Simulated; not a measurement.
Timings for SiSbNH4: HF and r²SCAN

SiSbNH4 (SMILES [NH]=[Sb][SiH3]) has 7 atoms, and is taken here as neutral and with spin multiplicity 1. A run at the r²SCAN-D4/def2-SVP level (78 basis functions) took 4.8 s, on 1 thread of an AMD EPYC (Zen 3). Every run below took under ten seconds.

Neighbour distances: Si–Sb 2.58 Å, Sb–N 1.87 Å, Si–H 1.46 to 1.47 Å, N–H 1.02 Å. Single points, computed with an electronic-structure code. Each one ran with 1 thread of an AMD EPYC (Zen 3).

Method     Basis                    Energy (hartree)  Wall time  Notes
r²SCAN-D4  def2-SVP (78 functions)  −586.72992        4.8 s      no search from other starts; core potential
HF         STO-3G (45 functions)    −6592.96832       1.7 s

No cost ratio is given, since the runs differ in settings.

The r²SCAN-D4/def2-SVP run was launched with:
    dft run input.yaml --threads 1 --pin off --max-ram 2610MiB --events-out events.jsonl --progress --plain --runs-dir runs

Times are wall-clock times, each measured once on a shared host, where other jobs can slow it. The times of the program are those of a development build of December 2026. Unless noted, its times include a search for a lower state from other starts. The results hold for the settings shown, and need not be converged.
